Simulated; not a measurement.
# Hf4: results and run times by method

Hf4 has 4 atoms, and is taken here as neutral and with spin multiplicity 1. A run at the PBE-QIDH/def2-TZVP level (160 basis functions) finished in 13 s, on 4 threads of an Arm Neoverse V1, building on an earlier run. Every run below took under a minute.

Neighbour distances: Hf–Hf 2.70 to 2.74 Å. Single points, computed with an electronic-structure code. Settings: def2-TZVP (160 functions); no search from other starts; core potential; started from an earlier run. Each run used 4 threads of an Arm Neoverse V1.
- BLYP-D4: 9.0 s; energy −191.71120 hartree, HOMO–LUMO gap 0.11 eV
- PBE-D4 (also forces): 6.0 s; energy −191.88794 hartree, HOMO–LUMO gap 0.11 eV
- r²SCAN-D4: 9.0 s; energy −191.83115 hartree, HOMO–LUMO gap 0.40 eV
- PBE0-D4: 12 s; energy −191.69679 hartree, HOMO–LUMO gap 1.43 eV
- PBE-QIDH (no frozen orbitals): 13 s; energy −191.32713 hartree

No ratio to PBE-D4 is drawn for r²SCAN-D4, PBE0-D4 or PBE-QIDH, since the runs differ in settings.

The PBE-QIDH run was launched with `dft run in.yaml --threads 4 --pin off --events-out ev --progress --plain --max-ram 3916MiB`.

Each time is the wall time of a single run on a shared host, where other jobs can slow it. The program was a development build of December 2026, and later builds may differ in speed. The results hold for the settings shown, and need not be converged.
